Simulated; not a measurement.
# How long does CCSD(T) take for CH10N2Si?

CH10N2Si has 14 atoms, and is taken here as neutral and with spin multiplicity 1. A run at the CCSD(T)/def2-TZVPP level (275 basis functions) needed 1.7 min, on 8 threads of an Arm Neoverse V1. Every run below took under five minutes.

Neighbour distances include: Si–N 1.93 to 1.99 Å, C–N 1.45 Å, Si–H 1.50 to 1.53 Å, N–H 1.01 to 1.19 Å. The geometry comes from a search for a transition state. Single points, run with an electronic-structure code. Each run used 8 threads of an Arm Neoverse V1.

| Method | Basis | Energy (hartree) | Correlation energy (hartree) | HOMO–LUMO gap (eV) | Wall time | Notes |
| --- | --- | --- | --- | --- | --- | --- |
| BLYP-D4 | def2-TZVPP (275 functions) | −443.09026 | – | – | 1.4 s |  |
| PBE-D4 | def2-TZVPP (275 functions) | −442.80808 | – | – | 1.2 s |  |
| B97M-V | def2-TZVPP (275 functions) | −443.05412 | – | – | 5.5 s |  |
| r²SCAN-D4 | def2-TZVPP (275 functions) | −443.03492 | – | – | 2.5 s |  |
| HF | STO-3G (34 functions) | −436.20794 | – | – | 0.10 s |  |
| B3LYP-D4 | def2-TZVPP (275 functions) | −443.19628 | – | – | 1.6 s |  |
| PBE0-D4 | def2-TZVPP (275 functions) | −442.85221 | – | 6.30 | 1.8 s |  |
| ωB97M-V | def2-TZVPP (275 functions) | −443.03825 | – | – | 5.0 s |  |
| B2PLYP | def2-TZVPP (275 functions) | −442.89193 | – | – | 3.4 s | 8 frozen orbitals |
| MP2 | def2-QZVPP (541 functions) | −442.38710 | −0.84311 | – | 16 s | 8 frozen orbitals |
| RPA@PBE | def2-TZVPP (275 functions) | −442.81406 | −1.33837 | – | 3.5 s | 8 frozen orbitals |
| CCSD(T) | def2-TZVPP (275 functions) | −442.39694 | −0.86956 | – | 1.7 min | 8 frozen orbitals |

At the same numerical settings on the same kind of machine, B2PLYP/def2-TZVPP took about 2.7 times as long as PBE-D4/def2-TZVPP, RPA@PBE/def2-TZVPP about 2.8 times and CCSD(T)/def2-TZVPP about 84 times. No ratio to PBE-D4/def2-TZVPP is drawn for MP2/def2-QZVPP, since the runs differ in settings.

The CCSD(T)/def2-TZVPP run was launched with `dft run in.yaml --threads 8 --pin off --events-out ev --progress --plain --max-ram 19148MiB`.

Times are wall-clock times, each measured once on a shared host, where other jobs can slow it. The program was a development build of December 2026, and later builds may differ in speed. Unless noted, its times include a search for a lower state from other starts. Results belong to these settings; their convergence is not shown here.
